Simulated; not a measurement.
Timings for SnSeSF: r²SCAN, CCSD(T) and more

SnSeSF (SMILES [F][Sn]1[S][Se]1) has 4 atoms, and is taken here as neutral and with spin multiplicity 2. A run at the CCSD(T)/def2-SVP level (90 basis functions) finished in 27 s, on 2 threads of an Arm Neoverse V1. Every run below took under a minute.

Neighbour distances: Sn–Se 2.81 Å, Sn–S 2.68 Å, Sn–F 1.97 Å, Se–S 2.17 Å. Single points, computed with an electronic-structure code. Settings: unrestricted; core potential. Hardware for each run: 2 threads of an Arm Neoverse V1.

Method   Basis                       Energy (hartree)  Correlation energy (hartree)  Dipole (D)  Wall time  Notes
PBE0     def2-TZVPD (199 functions)  −3113.53522       –                             2.92        20 s       also forces
MP2      def2-TZVPP (171 functions)  −3111.29439       −0.98700                      –           16 s       19 frozen orbitals
CCSD(T)  def2-SVP (90 functions)     −3110.39672       −0.66891                      –           27 s       19 frozen orbitals

No ratio to PBE0/def2-TZVPD is drawn for MP2/def2-TZVPP or CCSD(T)/def2-SVP, since the runs differ in settings.

Another geometry was used too. Neighbour distances: Sn–Se 2.71 Å, Sn–S 2.59 Å, Sn–F 2.05 Å, Se–S 2.14 Å. Single point, run with an electronic-structure code. Settings: def2-SVP (90 functions); unrestricted; no search from other starts; core potential. r²SCAN-D4 took 2.9 s on 2 threads of an Arm Neoverse V1. Result: energy −3113.48135 hartree.

The CCSD(T)/def2-SVP run was launched with:
    dft run input.yaml --threads 2 --pin off --max-ram 4350MiB --events-out events.jsonl --progress --plain --runs-dir runs

Times are wall-clock times, each measured once on a host shared with other jobs, which makes it rough. The program was a development build of December 2026, and later builds may differ in speed. Unless noted, its times include a search for a lower state from other starts. The results hold for the settings shown, and need not be converged.
